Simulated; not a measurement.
# What PBE and PBE0 cost for C3H15Si3Yb

C3H15Si3Yb has 22 atoms, and is taken here with a charge of −1 and with spin multiplicity 1. A run at the PBE0-D4/def2-TZVP level (390 basis functions) took 31 s, on 4 threads of an Arm Neoverse V1.

Neighbour distances include: Yb–Si 3.02 to 3.50 Å, Yb–C 2.32 to 2.39 Å, Si–C 1.84 to 1.86 Å, Yb–H 2.38 Å. Single points, computed with an electronic-structure code. Settings: def2-TZVP (390 functions); no search from other starts; core potential. Hardware for each run: 4 threads of an Arm Neoverse V1.
- PBE-D4 (started from an earlier run): 16 s; energy −2150.93102 hartree, HOMO–LUMO gap 0.78 eV
- revPBE-D4 (started from an earlier run): 17 s; energy −2151.44290 hartree, HOMO–LUMO gap 0.78 eV
- PBE0-D4: 31 s; energy −2150.64573 hartree, HOMO–LUMO gap 3.11 eV

No ratio to PBE-D4 is drawn for PBE0-D4, since the runs differ in settings. The highest filled level lies above zero in at least one run, where the extra charge is then held only by the finite basis.

The PBE0-D4 run was launched with `dft run in.yaml --threads 4 --pin off --events-out ev --progress --plain --max-ram 6963MiB`.

Each time is the wall time of a single run on a host shared with other jobs, which makes it rough. The program was a development build of December 2026, and later builds may differ in speed. The results hold for the settings shown, and need not be converged.
